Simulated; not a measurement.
# Si4S8: results and run times by method

Si4S8 has 12 atoms, and is taken here with a charge of +1 and with spin multiplicity 2. A run at the MP2/def2-SVP level (216 basis functions) needed 31 s, on 4 threads of an Arm Neoverse V1, building on an earlier run. Every run below took under five minutes.

Neighbour distances: Si–S 1.94 to 2.44 Å. Single points, run with an electronic-structure code. Settings: unrestricted; no search from other starts. Hardware for each run: 4 threads of an Arm Neoverse V1.

| Method | Basis | Energy (hartree) | Correlation energy (hartree) | Wall time | Notes |
| --- | --- | --- | --- | --- | --- |
| PBE-D4 | def2-SVP (216 functions) | −4340.33379 | – | 19 s | started from an earlier run; also forces |
| r²SCAN-D4 | def2-SVP (216 functions) | −4341.93633 | – | 39 s | started from an earlier run |
| HF | 6-31G (156 functions) | −4335.24003 | – | 17 s |  |
| BHLYP-D4 | def2-SVP (216 functions) | −4342.21879 | – | 49 s | started from an earlier run |
| PBE0-D4 | def2-SVP (216 functions) | −4340.66123 | – | 59 s | started from an earlier run |
| r²SCANh-D4 | def2-SVP (216 functions) | −4341.90583 | – | 63 s | started from an earlier run |
| MP2 | def2-SVP (216 functions) | −4335.97521 | −1.33848 | 31 s | 60 frozen orbitals; started from an earlier run |

No ratio to PBE-D4/def2-SVP is drawn for the higher levels, since the runs differ in settings.

The MP2/def2-SVP run was launched with `dft run in.yaml --threads 4 --pin off --events-out ev --progress --plain --max-ram 6963MiB`.

Times are wall-clock times, each measured once on a host shared with other jobs, which makes it rough. The times of the program are those of a development build of December 2026. Results belong to these settings; their convergence is not shown here.
